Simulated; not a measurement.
# Ga46SiN48: results and run times by method

The system is a supercell of composition Ga46SiN48 with a charge of −2 per cell. A run at the HSE06 level (95 atoms, 1×1×1 shifted k mesh) took 28 s, on one NVIDIA H100 GPU and 4 threads of an AMD EPYC 7R13 (Zen 3). Every run below took under a minute.

Cell: 95 atoms, edges of 11.150, 11.150 and 10.487 Å, angles of 90°, 90° and 120°, 11.88 Å³ per atom. Single points with forces, run with an electronic-structure code. Settings: a 1×1×1 shifted k mesh; no spin polarisation. Hardware for each run: one NVIDIA H100 GPU and 4 threads of an AMD EPYC 7R13 (Zen 3).

| Method | Basis | Gap (eV) | Largest force (eV/Å) | Wall time |
| --- | --- | --- | --- | --- |
| r²SCAN | PAW (an earlier set), 500 eV | 2.58 | 0.269 | 2.9 s |
| HSE06 | PAW (an earlier set), 420 eV | 3.45 | 0.361 | 28 s |

No cost ratio is given, since the runs differ in settings.

Each time is the wall time of a single run on a shared host, where other jobs can slow it. Other jobs may have used the GPU too. The program was a development build of December 2026, and later builds may differ in speed. Gaps lie between the cell's highest filled and lowest empty level on the k mesh. Results belong to these settings; their convergence is not shown here.
